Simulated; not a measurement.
# NaSiH2I: results and run times by method

NaSiH2I has 5 atoms, and is taken here as neutral and with spin multiplicity 1. A run at the CCSD(T)/def2-TZVPP level (152 basis functions) took 46 s, on 2 threads of an Arm Neoverse V2. Every run below took under a minute.

Neighbour distances include: Si–I 2.69 Å, Na–I 2.91 Å, Na–Si 2.88 Å, Si–H 1.56 Å. Single points, computed with an electronic-structure code. Settings: def2-TZVPP (152 functions); core potential. Each one ran with 2 threads of an Arm Neoverse V2.
- PBE-D4: 2.0 s; energy −750.46957 hartree
- r²SCAN-D4: 4.5 s; energy −750.80575 hartree
- B3LYP-D4: 3.5 s; energy −750.88573 hartree
- PBE0-D4: 3.0 s; energy −750.53860 hartree, HOMO–LUMO gap 4.05 eV
- ωB97M-V: 11 s; energy −750.68885 hartree
- CCSD(T) (10 frozen orbitals): 46 s; energy −749.47516 hartree, correlation energy −0.81486 hartree

On like hardware and at like settings, r²SCAN-D4 took about 2.3 times as long as PBE-D4, ωB97M-V about 5.5 times and CCSD(T) about 23 times.

The CCSD(T) run was launched with `dft run in.yaml --threads 2 --pin off --events-out ev --progress --plain --max-ram 4352MiB`.

Each time is the wall time of a single run on a shared host, where other jobs can slow it. The program was a development build of December 2026, and later builds may differ in speed. Unless noted, its times include a search for a lower state from other starts. Results belong to these settings; their convergence is not shown here.
